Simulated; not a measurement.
# The cost of calculations on Ba2SrP2O8

The system is a crystal of composition Ba2SrP2O8. A run at the r²SCAN level (13 atoms, 5×5×5 k mesh) finished in 26 s, on 1 thread of an Intel Xeon 6975P-C (Granite Rapids). Every run below took under a minute.

Cell: 13 atoms, space group R-3m, edges of 7.739 Å, angles of 42.5°, 14.75 Å³ per atom. Single points with forces, stress, populations and field gradients, run with an electronic-structure code. Settings: a 5×5×5 k mesh; no spin polarisation. Hardware for each run: 1 thread of an Intel Xeon 6975P-C (Granite Rapids).

| Method | Basis | Gap (eV) | Pressure (GPa) | Largest force (eV/Å) | Wall time | Notes |
| --- | --- | --- | --- | --- | --- | --- |
| LDA | PAW, 420 eV | 5.18 | −8.4 | 0.335 | 12 s | also fields on a grid |
| PBE | PAW, 420 eV | 5.39 | −0.3 | 0.142 | 12 s |  |
| r²SCAN | PAW, 500 eV | 6.00 | −4.2 | 0.472 | 26 s |  |

No ratio to PBE is drawn for r²SCAN, since the runs differ in settings.

The r²SCAN run was launched with `dft run input.yaml --threads 1 --pin off --max-ram 2560MiB --backend cpu --events-out ev --progress --plain --runs-dir out`.

Times are wall-clock times, each measured once on a host shared with other jobs, which makes it rough. The program was a development build of December 2026, and later builds may differ in speed. Gaps are read on the k mesh, which can miss the band edges. Results belong to these settings; their convergence is not shown here.
